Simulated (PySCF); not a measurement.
# The cost of calculations on C6H13FGe

C6H13FGe (SMILES [CH3][GeH]1[CH2]CCC[CH]1F) has 21 atoms, and is taken here as neutral and with spin multiplicity 1. An NMR calculation at the PBE0/pcSseg-1 level (225 basis functions) needed 1.8 min in PySCF, on 1 thread of an Intel Xeon at 2.5 GHz.

Neighbour distances include: Ge–C 1.95 to 1.98 Å, C–F 1.40 Å, C–C 1.52 to 1.53 Å, Ge–H 1.55 Å. NMR calculations, run with PySCF 2.14.0 (with in-house routines). Settings: pcSseg-1 (225 functions); density fitting. Hardware for each run: 1 thread of an Intel Xeon at 2.5 GHz.

| Method | Mean C shielding (ppm) | Mean H shielding (ppm) | HOMO–LUMO gap (eV) | Wall time | Notes |
| --- | --- | --- | --- | --- | --- |
| B97-2 | 153.1 | 29.70 | 8.46 | 1.8 min |  |
| PBE0 | 154.3 | 29.54 | 8.74 | 1.8 min | continuum solvent, water |

No ratio is drawn from the two times, since the runs differ in settings.

Each time is the wall time of a single run on a shared host, where other jobs can slow it. Results belong to these settings; their convergence is not shown here.
